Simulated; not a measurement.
# What PBE and r²SCAN cost for CaZn2Sb2

The system is a crystal of composition CaZn2Sb2. A run at the r²SCAN level (5 atoms, 10×10×10 k mesh) took 92 s, on 1 thread of an Arm Neoverse V1. Every run below took under five minutes.

Starting cell: 5 atoms, space group I4/mmm, edges of 7.365 Å, angles of 147.1°, 147.1° and 47.2°, 23.49 Å³ per atom. Relaxation of cell and atoms, run with an electronic-structure code. Settings: plane waves to 420 eV with PAW; a 5×5×5 k mesh; no spin polarisation. PBE took 35 s on 1 thread of an Arm Neoverse V1. Result: relaxed volume 25.22 Å³/atom, no gap.

Another cell: 5 atoms, space group I4/mmm, edges of 7.792 Å, angles of 148.8°, 148.8° and 44.7°, 25.33 Å³ per atom. Single point with forces and stress, computed with an electronic-structure code. Settings: plane waves to 500 eV with PAW; a 10×10×10 k mesh; no spin polarisation. r²SCAN took 92 s on 1 thread of an Arm Neoverse V1. Result: no gap, pressure −1.3 GPa, largest force 0.399 eV/Å.

The r²SCAN run was launched with `dft run input.yaml --threads 1 --pin off --max-ram 2560MiB --backend cpu --events-out ev --progress --plain --runs-dir out`.

Times are wall-clock times, each measured once on a shared host, where other jobs can slow it. The times of the program are those of a development build of December 2026. The results hold for the settings shown, and need not be converged.
